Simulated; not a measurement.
# How long does CCSD(T) take for GaSiH3BrF?

GaSiH3BrF (SMILES [F][Ga]([SiH3])[Br]) has 7 atoms, and is taken here as neutral and with spin multiplicity 1. A run at the CCSD(T)/def2-SVP level (111 basis functions) finished in 12 s, on 2 threads of an AMD EPYC 7R43 (Zen 3). Every run below took under a minute.

Neighbour distances: Ga–Br 2.28 Å, Ga–Si 2.39 Å, Ga–F 1.75 Å, Si–H 1.49 Å. Single points, run with an electronic-structure code. Hardware for each run: 2 threads of an AMD EPYC 7R43 (Zen 3).
- PBE0 (def2-TZVPD, 221 functions; also forces): 12 s; energy −4889.54085 hartree, HOMO–LUMO gap 6.40 eV, dipole 3.02 D
- MP2 (def2-TZVPP, 211 functions; 24 frozen orbitals): 5.1 s; energy −4886.82145 hartree, correlation energy −0.86855 hartree
- CCSD(T) (def2-SVP, 111 functions; 24 frozen orbitals): 12 s; energy −4885.91591 hartree, correlation energy −0.75849 hartree

No ratio to PBE0/def2-TZVPD is drawn for MP2/def2-TZVPP or CCSD(T)/def2-SVP, since the runs differ in settings.

Another geometry was used too. Neighbour distances: Ga–Br 2.33 Å, Ga–Si 2.42 Å, Ga–F 1.79 Å, Si–H 1.47 Å. Single point, run with an electronic-structure code. Settings: def2-SVP (111 functions); no search from other starts. r²SCAN-D4 took 2.8 s on 2 threads of an AMD EPYC 7R43 (Zen 3). Result: energy −4889.43886 hartree, HOMO–LUMO gap 4.87 eV.

The CCSD(T)/def2-SVP run was launched with `dft run input.yaml --threads 2 --pin off --max-ram 4350MiB --events-out events.jsonl --progress --plain --runs-dir runs`.

Each time is the wall time of a single run on a shared host, where other jobs can slow it. The times of the program are those of a development build of December 2026. Unless noted, its times include a search for a lower state from other starts. Results belong to these settings; their convergence is not shown here.
